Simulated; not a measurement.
# CoC64 at 4 levels of theory: results, times and hardware

The system is a supercell of composition CoC64 with a charge of +1 per cell. A run at the HSE06 level (65 atoms, 1×1×1 k mesh) needed 24 s, on one NVIDIA H100 GPU and 2 threads of an AMD EPYC 7R13 (Zen 3).

Cell: 65 atoms, edges of 7.108 Å, angles of 90°, 5.52 Å³ per atom. Single points with forces, populations and analysis of states, computed with an electronic-structure code. Settings: spin-polarised. Each run used one NVIDIA H100 GPU and 2 threads of an AMD EPYC 7R13 (Zen 3).

| Method | Basis | k mesh | Gap (eV) | Largest force (eV/Å) | Net moment (μB) | Wall time | Notes |
| --- | --- | --- | --- | --- | --- | --- | --- |
| PBE | PAW, 420 eV | 1×1×1 shifted | 1.08 | 0.157 | 2.00 | 2.9 s | symmetry off |
| PBEsol | PAW, 420 eV | 1×1×1 | 0.74 | 0.416 | 2.00 | 3.9 s |  |
| r²SCAN | PAW, 500 eV | 1×1×1 shifted | 1.84 | 0.236 | 2.00 | 6.6 s | symmetry off |
| HSE06 | PAW, 420 eV | 1×1×1 | – | 0.785 | – | 24 s |  |

No ratio to PBE is drawn for r²SCAN or HSE06, since the runs differ in settings. At one k point in this cell, the results of HSE06 may be off.

The HSE06 run was launched with `dft run in.yaml --threads 2 --pin off --max-ram 20900MiB --runs-dir r --events-out ev --progress --plain --backend cuda --devices 0, --max-vram 18GiB`.

Each time is the wall time of a single run on a shared host, where other jobs can slow it. Other jobs may have used the GPU too. The program was a development build of December 2026, and later builds may differ in speed. With spin, its times can include a search for a lower state. Gaps lie between the cell's highest filled and lowest empty level on the k mesh. The 1×1×1 mesh is coarse, and a denser one would cost more. The results hold for the settings shown, and need not be converged.
